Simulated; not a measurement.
# The cost of calculations on GaSiH4Br

GaSiH4Br has 7 atoms, and is taken here as neutral and with spin multiplicity 1. A run at the r²SCAN-D4/def2-SVP level (102 basis functions) finished in 1.1 s, on 2 threads of an Intel Xeon 6975P-C (Granite Rapids).

Neighbour distances: Ga–Si 2.44 Å, Br–H 1.42 Å, Ga–H 1.83 Å, Si–H 1.53 Å. No bond of normal length joins HBr and GaSiH3, which come within 3.01 Å. Single points, computed with an electronic-structure code. Each one ran with 2 threads of an Intel Xeon 6975P-C (Granite Rapids).

| Method | Basis | Energy (hartree) | HOMO–LUMO gap (eV) | Wall time | Notes |
| --- | --- | --- | --- | --- | --- |
| r²SCAN-D4 | def2-SVP (102 functions) | −4790.13618 | 2.58 | 1.1 s | no search from other starts |
| HF | STO-3G (49 functions) | −4733.28132 | – | 1.2 s |  |

No cost ratio is given, since the runs differ in settings.

The r²SCAN-D4/def2-SVP run was launched with `dft run input.yaml --threads 2 --pin off --max-ram 4350MiB --events-out events.jsonl --progress --plain --runs-dir runs`.

Each time is the wall time of a single run on a shared host, where other jobs can slow it. The program was a development build of December 2026, and later builds may differ in speed. Unless noted, its times include a search for a lower state from other starts. The results hold for the settings shown, and need not be converged.
